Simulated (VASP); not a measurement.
# How long does r²SCAN take for Al27?

The system is a slab of composition Al27. A run at the r²SCAN-D3(BJ) level (27 atoms, 2×2×1 k mesh) needed 11 min in VASP, with 1 MPI rank on an Intel Xeon 6975P-C (Granite Rapids).

Cell: 27 atoms, edges of 8.518, 8.518 and 18.023 Å, angles of 90°. Single point with forces, stress and fields on a grid, run with VASP 6.6.1. Settings: plane waves to 520 eV with PAW (Al); a 4×4×1 k mesh; no spin polarisation. PBEsol took 9.0 min with 1 MPI rank on an Intel Xeon 6975P-C (Granite Rapids). Result: no gap.

Another structure of this composition: 27 atoms, edges of 8.591, 8.591 and 16.677 Å, angles of 90°, 90° and 60°. Single point with forces, stress and fields on a grid, computed with VASP 6.6.1. Settings: plane waves to 520 eV with PAW (Al); a 2×2×1 k mesh; no spin polarisation. r²SCAN-D3(BJ) took 11 min with 1 MPI rank on an Intel Xeon 6975P-C (Granite Rapids). Result: no gap, largest force 0.028 eV/Å.

The time of r²SCAN-D3(BJ) includes a first step with PBE, which took 3.1 min.

Each step of the r²SCAN-D3(BJ) run was launched with `mpirun -np 1 vasp_std > vasp.out`.

Times are wall-clock times, each measured once on a shared host, where other jobs can slow it. The results hold for the settings shown, and need not be converged.
